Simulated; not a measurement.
# Timings for Si2H2OCl: HF and r²SCAN

Si2H2OCl (SMILES O=[SiH][SiH]Cl) has 6 atoms, and is taken here as neutral and with spin multiplicity 2. A run at the r²SCAN-D4/def2-SVP level (78 basis functions) finished in 6.6 s, on 1 thread of an Intel Xeon at 2.5 GHz (Skylake/Cascade Lake). Every run below took under ten seconds.

Neighbour distances: Si–Cl 2.05 Å, Si–Si 2.26 Å, Si–O 1.51 Å, Si–H 1.46 Å. Single points, run with an electronic-structure code. Settings: unrestricted. Hardware for each run: 1 thread of an Intel Xeon at 2.5 GHz (Skylake/Cascade Lake).

| Method | Basis | Energy (hartree) | Wall time | Notes |
| --- | --- | --- | --- | --- |
| r²SCAN-D4 | def2-SVP (78 functions) | −1115.10001 | 6.6 s | no search from other starts |
| HF | STO-3G (34 functions) | −1100.75670 | 2.8 s |  |

No ratio is drawn from the two times, since the runs differ in settings. ⟨S²⟩ of the unrestricted determinant reaches 1.25, against 0.75 for a pure spin state.

The r²SCAN-D4/def2-SVP run was launched with `dft run input.yaml --threads 1 --pin off --max-ram 2610MiB --events-out events.jsonl --progress --plain --runs-dir runs`.

Each time is the wall time of a single run on a host shared with other jobs, which makes it rough. The times of the program are those of a development build of December 2026. Unless noted, its times include a search for a lower state from other starts. The results hold for the settings shown, and need not be converged.
